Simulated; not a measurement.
# GaGeSiHO: results and run times by method

GaGeSiHO (SMILES [Ga][O]1[Si][GeH]<-1) has 5 atoms, and is taken here as neutral and with spin multiplicity 3, which need not be its ground state. A run at the r²SCAN-D4/def2-SVP level (101 basis functions) took 4.2 s, on 1 thread of an Intel Xeon 6975P-C (Granite Rapids).

Neighbour distances include: Ge–Si 2.41 Å, Ge–O 2.27 Å, Ga–O 1.81 Å, Si–O 1.70 Å. Single points, computed with an electronic-structure code. Settings: unrestricted. Hardware for each run: 1 thread of an Intel Xeon 6975P-C (Granite Rapids).
- r²SCAN-D4 (def2-SVP, 101 functions; no search from other starts): 4.2 s; energy −4366.40840 hartree
- HF (STO-3G, 51 functions): 23 s; energy −4312.67571 hartree

No ratio is drawn from the two times, since the runs differ in settings. ⟨S²⟩ of the unrestricted determinant reaches 2.26, against 2.00 for a pure spin state.

The r²SCAN-D4/def2-SVP run was launched with `dft run input.yaml --threads 1 --pin off --max-ram 2610MiB --events-out events.jsonl --progress --plain --runs-dir runs`.

Each time is the wall time of a single run on a shared host, where other jobs can slow it. The times of the program are those of a development build of December 2026. Unless noted, its times include a search for a lower state from other starts. Results belong to these settings; their convergence is not shown here.
